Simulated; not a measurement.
P3H at 12 levels of theory: results, times and hardware

P3H has 4 atoms, and is taken here with a charge of +1 and with spin multiplicity 4, which need not be its ground state. A run at the CCSDT(Q)/cc-pVDZ level (59 basis functions) finished in 2.6 min, on 1 thread of an Arm Neoverse V1. Every run below took under five minutes.

Neighbour distances: P–P 2.05 to 2.10 Å, P–H 1.43 Å. Single points, computed with an electronic-structure code. Settings: cc-pVDZ (59 functions). Each run used 1 thread of an Arm Neoverse V1.

Method    Energy (hartree)  Correlation energy (hartree)  Wall time  Notes
PBE       −1023.79731       –                             6.0 s      unrestricted
B97M-V    −1024.00287       –                             28 s       unrestricted
r²SCAN    −1024.18628       –                             16 s       unrestricted
HF        −1022.45615       –                             5.5 s      unrestricted
B3LYP     −1024.31128       –                             4.4 s      unrestricted
PBE0      −1023.87383       –                             5.0 s      unrestricted
ωB97M-V   −1024.19005       –                             27 s       unrestricted
B2PLYP    −1023.86495       –                             7.0 s      15 frozen orbitals; unrestricted
MP2       −1022.69844       −0.27314                      12 s       15 frozen orbitals; restricted open-shell
RPA@PBE   −1022.94495       −0.53946                      10 s       15 frozen orbitals; unrestricted
CCSD(T)   −1022.79566       −0.33951                      40 s       15 frozen orbitals; unrestricted
CCSDT(Q)  −1022.80150       −0.34534                      2.6 min    15 frozen orbitals; unrestricted

No ratio to PBE is drawn for the higher levels, because of different settings or searches for a lower state. ⟨S²⟩ of the unrestricted determinant reaches 4.22, against 3.75 for a pure spin state. CCSDT(Q) lies 5.84 millihartree below CCSD(T). The T1 diagnostic reaches 0.071, so coupled cluster is less dependable here than usual.

The CCSDT(Q) run was launched with:
    dft run in.yaml --threads 1 --pin off --events-out ev --progress --plain --max-ram 2393MiB

Times are wall-clock times, each measured once on a shared host, where other jobs can slow it. The times of the program are those of a development build of December 2026. Unless noted, its times include a search for a lower state from other starts. The results hold for the settings shown, and need not be converged.
